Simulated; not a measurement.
# What PBE and r²SCAN cost for La3I

The system is a crystal of composition La3I. A run at the r²SCAN level (4 atoms, 10×10×4 k mesh) finished in 28 s, on 1 thread of an AMD EPYC 9R45 (Zen 5).

Cell: 4 atoms, space group R-3m, edges of 3.910, 3.910 and 11.272 Å, angles of 100°, 100° and 60°, 36.56 Å³ per atom. Single points with forces and stress, run with an electronic-structure code. Settings: a 10×10×4 k mesh; no spin polarisation. Each run used 1 thread of an AMD EPYC 9R45 (Zen 5).
- PBE (plane waves to 420 eV with PAW; also bands on a path, DOS, Bader charges, populations and fields on a grid): 56 s; no gap, pressure 0.0 GPa, largest force 0.002 eV/Å
- r²SCAN (plane waves to 500 eV with PAW): 28 s; no gap, pressure 0.3 GPa, largest force 0.019 eV/Å

No cost ratio is given, since the runs differ in settings.

The r²SCAN run was launched with `dft run input.yaml --threads 1 --pin off --max-ram 2560MiB --backend cpu --events-out ev --progress --plain --runs-dir out`.

Each time is the wall time of a single run on a host shared with other jobs, which makes it rough. The times of the program are those of a development build of December 2026. The results hold for the settings shown, and need not be converged.
